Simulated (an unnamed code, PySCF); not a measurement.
# The cost of calculations on C5H5N

C5H5N (SMILES C#CC#CCN) has 11 atoms, and is taken here as neutral and with spin multiplicity 1. A run at the CCSD(T)/def2-SVP level (109 basis functions) took 23 s in the unnamed code, on 2 threads of an Intel Xeon at 2.5 GHz (Skylake/Cascade Lake).

Neighbour distances: C–N 1.47 Å, C–C 1.23 to 1.47 Å, N–H 1.03 Å, C–H 1.08 to 1.11 Å. Single points, computed with the unnamed code. Each run used 2 threads of an Intel Xeon at 2.5 GHz (Skylake/Cascade Lake).

| Method | Basis | Energy (hartree) | Correlation energy (hartree) | Wall time | Notes |
| --- | --- | --- | --- | --- | --- |
| MP2 | def2-TZVPP (256 functions) | −247.63988 | −0.98834 | 18 s | 6 frozen orbitals |
| CCSD(T) | def2-SVP (109 functions) | −247.25959 | −0.88526 | 23 s | 6 frozen orbitals |

No ratio is drawn from the two times, since the runs differ in settings.

Another geometry was used too. Neighbour distances: C–N 1.46 Å, C–C 1.20 to 1.45 Å, N–H 1.01 Å, C–H 1.05 to 1.11 Å. TDDFT calculation with polarisability, run with PySCF 2.14.0 (with in-house routines). Settings: def2-SVPD (160 functions); density fitting; PBE0 (1 singlet). Result: lowest singlet excitation 4.67 eV, HOMO–LUMO gap 6.39 eV.

Another geometry was used too. Neighbour distances: C–N 1.46 Å, C–C 1.20 to 1.45 Å, N–H 1.01 to 1.02 Å, C–H 1.05 to 1.10 Å. Single point, run with the unnamed code. Settings: def2-SVP (109 functions); no search from other starts. r²SCAN-D4 took 2.9 s on 2 threads of an Intel Xeon at 2.5 GHz (Skylake/Cascade Lake). Result: energy −247.81561 hartree, HOMO–LUMO gap 4.57 eV.

The CCSD(T)/def2-SVP run was launched with `dft run input.yaml --threads 2 --pin off --max-ram 5220MiB --events-out events.jsonl --progress --plain --runs-dir runs`.

Each time is the wall time of a single run on a shared host, where other jobs can slow it. The times of the unnamed code are those of a development build of December 2026. Unless noted, its times include a search for a lower state from other starts. The results hold for the settings shown, and need not be converged.
